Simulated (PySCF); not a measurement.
# How long does PBE0 take for C6H9O2?

C6H9O2 (SMILES [O-]C(O)=C1CCCC1) has 17 atoms, and is taken here with a charge of −1 and with spin multiplicity 1. An NMR calculation at the PBE0/pcSseg-1 level (181 basis functions) finished in 18 s in PySCF, on 1 thread of an Arm Neoverse V2.

Neighbour distances: C–O 1.26 to 1.41 Å, C–C 1.38 to 1.54 Å, O–H 0.96 Å, C–H 1.11 to 1.12 Å. NMR calculation, computed with PySCF 2.14.0 (with in-house routines). Settings: pcSseg-1 (181 functions); density fitting. PBE0 took 18 s on 1 thread of an Arm Neoverse V2. Result: mean C shielding 126.0 ppm, mean H shielding 29.44 ppm, HOMO–LUMO gap 4.60 eV.

The geometry is the same as above. Single point, run with PySCF 2.14.0 (with in-house routines). Settings: ma-def2-SVP (189 functions); density fitting. CAM-B3LYP took 12 s on 1 thread of an Arm Neoverse V2. Result: energy −384.08435 hartree, HOMO–LUMO gap 5.08 eV.

Times are wall-clock times, each measured once on a host shared with other jobs, which makes it rough. The results hold for the settings shown, and need not be converged.
